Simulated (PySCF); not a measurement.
# What KT3 and B3LYP cost for C5H3BF3NS

C5H3BF3NS (SMILES FC(F)(F)c1cc(S)cbn1) has 14 atoms, and is taken here as neutral and with spin multiplicity 1. A run at the B3LYP/def2-SVP level (173 basis functions) needed 12 s in PySCF, on 1 thread of an Intel Xeon Platinum 8581C (Emerald Rapids).

Neighbour distances include: C–S 1.76 Å, C–F 1.34 Å, C–N 1.33 Å, C–C 1.38 to 1.51 Å. Single point, run with PySCF 2.14.0 (with in-house routines). Settings: def2-SVP (173 functions); density fitting; continuum solvent, methanol. B3LYP took 12 s on 1 thread of an Intel Xeon Platinum 8581C (Emerald Rapids). Result: energy −969.10550 hartree, HOMO–LUMO gap 4.28 eV, dipole 3.77 D.

The geometry is the same as above. NMR calculation, run with PySCF 2.14.0 (with in-house routines). Settings: pcSseg-1 (209 functions); density fitting; continuum solvent, methanol. KT3 took 24 s on 1 thread of an Intel Xeon Platinum 8581C (Emerald Rapids). Result: mean C shielding 58.7 ppm, mean H shielding 25.70 ppm, HOMO–LUMO gap 2.75 eV.

Each time is the wall time of a single run on a host shared with other jobs, which makes it rough. The results hold for the settings shown, and need not be converged.
